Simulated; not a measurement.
# RbF2 at 9 levels of theory: results, times and hardware

RbF2 has 3 atoms, and is taken here with a charge of −1 and with spin multiplicity 1. A run at the CCSD(T)/def2-TZVPPD level (120 basis functions) needed 11 s, on 4 threads of an Intel Xeon at 2.5 GHz, building on an earlier run. Every run below took under a minute.

Neighbour distances: Rb–F 2.56 Å. Single points, run with an electronic-structure code. Settings: no search from other starts; core potential; started from an earlier run. Each one ran with 4 threads of an Intel Xeon at 2.5 GHz.

| Method | Basis | Energy (hartree) | Correlation energy (hartree) | HOMO–LUMO gap (eV) | Wall time | Notes |
| --- | --- | --- | --- | --- | --- | --- |
| BLYP-D4 | def2-TZVPD (113 functions) | −223.96411 | – | 2.84 | 2.7 s |  |
| PBE-D4 | def2-TZVPD (113 functions) | −223.81204 | – | 2.86 | 2.5 s |  |
| r²SCAN-D4 | def2-TZVPD (113 functions) | −223.92603 | – | 3.49 | 3.2 s |  |
| HSE06-D4 | def2-TZVPD (113 functions) | −223.78986 | – | 4.36 | 3.1 s |  |
| r²SCANh-D4 | def2-TZVPD (113 functions) | −223.90701 | – | 4.25 | 3.5 s |  |
| ωB97M-V | def2-TZVPD (113 functions) | −223.89226 | – | 7.73 | 8.0 s |  |
| MP2 | def2-TZVPD (113 functions) | −223.48570 | −0.63482 | – | 2.8 s | 2 frozen orbitals |
| RPA@PBE | def2-TZVPD (113 functions) | −223.75373 | −0.93713 | – | 4.2 s | 2 frozen orbitals |
| CCSD(T) | def2-TZVPPD (120 functions) | −223.53493 | −0.68339 | – | 11 s | 2 frozen orbitals |

No ratio to PBE-D4/def2-TZVPD is drawn for the higher levels, because of different settings or a start from an earlier run.

The CCSD(T)/def2-TZVPPD run was launched with `dft run in.yaml --threads 4 --pin off --events-out ev --progress --plain --max-ram 3916MiB`.

Times are wall-clock times, each measured once on a host shared with other jobs, which makes it rough. The program was a development build of December 2026, and later builds may differ in speed. The results hold for the settings shown, and need not be converged.
